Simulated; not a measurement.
# The cost of calculations on C3H12AsIn

C3H12AsIn has 17 atoms, and is taken here as neutral and with spin multiplicity 1. A run at the CCSD(T)/def2-SVP level (160 basis functions) took 78 s, on 4 threads of an Arm Neoverse V1, building on an earlier run. Every run below took under five minutes.

Neighbour distances: In–As 2.81 Å, C–As 1.96 Å, In–H 1.75 Å, C–H 1.11 Å. Single points, computed with an electronic-structure code. Settings: no search from other starts. Each one ran with 4 threads of an Arm Neoverse V1.

| Method | Basis | Energy (hartree) | Correlation energy (hartree) | HOMO–LUMO gap (eV) | Dipole (D) | Wall time | Notes |
| --- | --- | --- | --- | --- | --- | --- | --- |
| BLYP-D4 | def2-TZVP (263 functions) | −2547.51254 | – | 5.47 | – | 4.8 s | core potential; started from an earlier run |
| PBE-D4 | def2-TZVP (263 functions) | −2547.06531 | – | 5.49 | – | 4.0 s | core potential; started from an earlier run |
| r²SCAN-D4 | def2-TZVP (263 functions) | −2547.56007 | – | 6.17 | – | 9.0 s | core potential; started from an earlier run |
| HF | STO-3G (72 functions) | −8011.39450 | – | 16.92 | – | 0.65 s |  |
| BHLYP-D4 | def2-TZVP (263 functions) | −2547.40927 | – | 9.07 | – | 7.5 s | core potential; started from an earlier run |
| LC-ωPBE | def2-TZVP (263 functions) | −2547.23985 | – | 11.78 | – | 5.5 s | core potential; started from an earlier run |
| PBE0-D4 | def2-TZVP (263 functions) | −2547.15875 | – | 7.35 | 5.28 | 11 s | core potential; started from an earlier run; also forces |
| MP2 | def2-TZVP (263 functions) | −2545.11542 | −1.09756 | – | – | 7.5 s | 16 frozen orbitals; core potential; started from an earlier run |
| RPA@PBE | def2-TZVP (263 functions) | −2545.71745 | −1.77563 | – | – | 13 s | 16 frozen orbitals; core potential; started from an earlier run |
| CCSD(T) | def2-SVP (160 functions) | −2544.48786 | −0.88842 | – | – | 78 s | 16 frozen orbitals; core potential; started from an earlier run |

No ratio to PBE-D4/def2-TZVP is drawn for the higher levels, because of different settings or a start from an earlier run.

The CCSD(T)/def2-SVP run was launched with `dft run in.yaml --threads 4 --pin off --events-out ev --progress --plain --max-ram 4787MiB`.

Each time is the wall time of a single run on a host shared with other jobs, which makes it rough. The program was a development build of December 2026, and later builds may differ in speed. Results belong to these settings; their convergence is not shown here.
